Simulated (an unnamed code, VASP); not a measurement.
# How long does HSE06 take for GeSi7?

The system is an interface cell of composition GeSi7. A run at the HSE06 level (8 atoms, 4×4×1 k mesh) took 25 min in VASP, with 1 MPI rank on an Intel Xeon Platinum 8124M (Skylake/Cascade Lake).

Cell: 8 atoms, edges of 4.013, 4.013 and 10.528 Å, angles of 90°. Single points with forces and stress, run with VASP 6.6.1. Settings: plane waves to 410 eV with PAW (Ge_d, Si); no spin polarisation.

| Method | k mesh | Gap (eV) | Largest force (eV/Å) | Wall time | Hardware |
| --- | --- | --- | --- | --- | --- |
| PBEsol | 6×6×2 | none | 0.018 | 64 s | 1 MPI rank, Intel Xeon |
| HSE06 | 4×4×1 | 0.61 | 0.033 | 25 min | 1 MPI rank, Intel Xeon Platinum 8124M (Skylake/Cascade Lake) |

No ratio is drawn from the two times, since the runs differ in hardware and settings. The time of HSE06 includes a first step with PBE, which took 52 s. A busy host probably lengthened the run of HSE06.

The cell is the same as above. Single point with forces, populations and analysis of states, run with the unnamed code. Settings: plane waves to 420 eV with PAW; a 4×4×1 k mesh; no spin polarisation. HSE06 result: gap 0.60 eV, largest force 0.034 eV/Å.

Each step of the HSE06 (VASP) run was launched with `mpirun -np 1 vasp_std > vasp.out`.

Each time is the wall time of a single run on a host shared with other jobs, which makes it rough. The unnamed code was a development build of December 2026. Gaps lie between the cell's highest filled and lowest empty level on the k mesh. Results belong to these settings; their convergence is not shown here.
